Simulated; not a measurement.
# CH4OSSn: results and run times by method

CH4OSSn (SMILES C[S][Sn][OH]) has 8 atoms, and is taken here as neutral and with spin multiplicity 3, which need not be its ground state. A run at the CCSD(T)/def2-SVP level (92 basis functions) finished in 2.9 min, on 1 thread of an Arm Neoverse V2. Every run below took under five minutes.

Neighbour distances include: Sn–S 2.44 Å, Sn–O 1.98 Å, C–S 1.81 Å, O–H 0.96 Å. Single points, computed with an electronic-structure code. Settings: def2-SVP (92 functions); unrestricted; core potential. Hardware for each run: 1 thread of an Arm Neoverse V2.

| Method | Energy (hartree) | Correlation energy (hartree) | Wall time | Notes |
| --- | --- | --- | --- | --- |
| PBE | −727.64276 | – | 42 s |  |
| SVWN5 | −725.33263 | – | 16 s |  |
| r²SCAN | −727.94537 | – | 56 s |  |
| HF | −725.67938 | – | 11 s |  |
| B3LYP | −728.03902 | – | 40 s |  |
| CAM-B3LYP | −727.88712 | – | 36 s |  |
| PBE0 | −727.69003 | – | 26 s |  |
| MP2 | −726.21673 | −0.53735 | 15 s | 11 frozen orbitals |
| CCSD(T) | −726.27478 | −0.59539 | 2.9 min | 11 frozen orbitals |

No ratio to PBE is drawn for the higher levels, because of different settings or searches for a lower state. MP2 gives 90 % of the correlation energy of CCSD(T).

The CCSD(T) run was launched with `dft run molecule.yaml --threads 1 --pin off --max-ram 2610MiB --events-out events.jsonl --progress --plain --runs-dir runs`.

Each time is the wall time of a single run on a shared host, where other jobs can slow it. The times of the program are those of a development build of December 2026. Unless noted, its times include a search for a lower state from other starts. Results belong to these settings; their convergence is not shown here.
